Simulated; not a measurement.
Timings for GaBGeHF: HF and r²SCAN

GaBGeHF (SMILES [BH]=[Ge-][Ga+][F]) has 5 atoms, and is taken here as neutral and with spin multiplicity 3, which need not be its ground state. A run at the r²SCAN-D4/def2-SVP level (97 basis functions) took 3.6 s, on 2 threads of an Intel Xeon Platinum 8259CL (Cascade Lake). Every run below took under a minute.

Neighbour distances: Ga–Ge 2.86 Å, Ga–F 1.83 Å, B–Ge 1.89 Å, B–H 1.16 Å. Single points, computed with an electronic-structure code. Settings: unrestricted. Each one ran with 2 threads of an Intel Xeon Platinum 8259CL (Cascade Lake).

Method     Basis                    Energy (hartree)  Wall time  Notes
r²SCAN-D4  def2-SVP (97 functions)  −4126.42067       3.6 s      no search from other starts
HF         STO-3G (47 functions)    −4075.59256       17 s

No ratio is drawn from the two times, since the runs differ in settings. ⟨S²⟩ of the unrestricted determinant reaches 2.37, against 2.00 for a pure spin state.

The r²SCAN-D4/def2-SVP run was launched with:
    dft run input.yaml --threads 2 --pin off --max-ram 4350MiB --events-out events.jsonl --progress --plain --runs-dir runs

Times are wall-clock times, each measured once on a host shared with other jobs, which makes it rough. The times of the program are those of a development build of December 2026. Unless noted, its times include a search for a lower state from other starts. Results belong to these settings; their convergence is not shown here.
